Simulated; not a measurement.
# MgPtH5 at 7 levels of theory: results, times and hardware

MgPtH5 (SMILES [Mg][PtH5]) has 7 atoms, and is taken here as neutral and with spin multiplicity 2. A run at the PBE0-D4/def2-SVPD level (96 basis functions) took 0.52 s, on 4 threads of an AMD EPYC 9R45 (Zen 5). Every run below took under ten seconds.

Neighbour distances: Mg–Pt 2.47 Å, Pt–H 1.59 to 1.65 Å. Single points, computed with an electronic-structure code. Settings: unrestricted; core potential. Hardware for each run: 4 threads of an AMD EPYC 9R45 (Zen 5).

| Method | Basis | Energy (hartree) | Wall time | Notes |
| --- | --- | --- | --- | --- |
| LDA | def2-TZVPPD | −321.28145 | 0.46 s |  |
| PBE-D4 | def2-TZVPPD | −322.34632 | 0.87 s |  |
| r²SCAN-D4 | def2-TZVPPD | −322.45950 | 1.7 s |  |
| B3LYP-D4 | def2-TZVPPD | −322.49853 | 1.2 s |  |
| PBE0-D4 | def2-SVPD (96 functions) | −322.21087 | 0.52 s |  |
| ωB97M-V | def2-TZVPPD | −322.28330 | 3.0 s |  |
| B2PLYP | def2-TZVPPD | −322.20530 | 1.6 s | 1 frozen orbital |

No ratio to PBE-D4/def2-TZVPPD is drawn for the higher levels, because of different settings or searches for a lower state.

The PBE0-D4/def2-SVPD run was launched with `dft run input.yaml --threads 4 --pin off --max-ram 10240MiB --backend cpu --events-out ev --progress --plain --runs-dir out`.

Times are wall-clock times, each measured once on a host shared with other jobs, which makes it rough. The program was a development build of December 2026, and later builds may differ in speed. Unless noted, its times include a search for a lower state from other starts. The results hold for the settings shown, and need not be converged.
